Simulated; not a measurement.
# What PBE and PBE0 cost for C4H12F2N2Ti

C4H12F2N2Ti has 21 atoms, and is taken here as neutral and with spin multiplicity 3, which need not be its ground state. A run at the PBE0-D4/def2-TZVP level (365 basis functions) needed 1.9 min, on 4 threads of an Intel Xeon 6975P-C (Granite Rapids). Every run below took under five minutes.

Neighbour distances include: Ti–F 1.78 Å, Ti–N 1.88 Å, Ti–C 2.79 to 2.92 Å, C–N 1.44 to 1.45 Å. Single points, computed with an electronic-structure code. Settings: def2-TZVP (365 functions); unrestricted; no search from other starts. Hardware for each run: 4 threads of an Intel Xeon 6975P-C (Granite Rapids).
- PBE-D4 (started from an earlier run): 23 s; energy −1317.84016 hartree
- r²SCAN-D4 (started from an earlier run): 44 s; energy −1318.31806 hartree
- PBE0-D4: 1.9 min; energy −1317.87010 hartree

No ratio to PBE-D4 is drawn for r²SCAN-D4 or PBE0-D4, because of different settings or a start from an earlier run.

The PBE0-D4 run was launched with `dft run in.yaml --threads 4 --pin off --events-out ev --progress --plain --max-ram 6963MiB`.

Each time is the wall time of a single run on a host shared with other jobs, which makes it rough. The program was a development build of December 2026, and later builds may differ in speed. The results hold for the settings shown, and need not be converged.
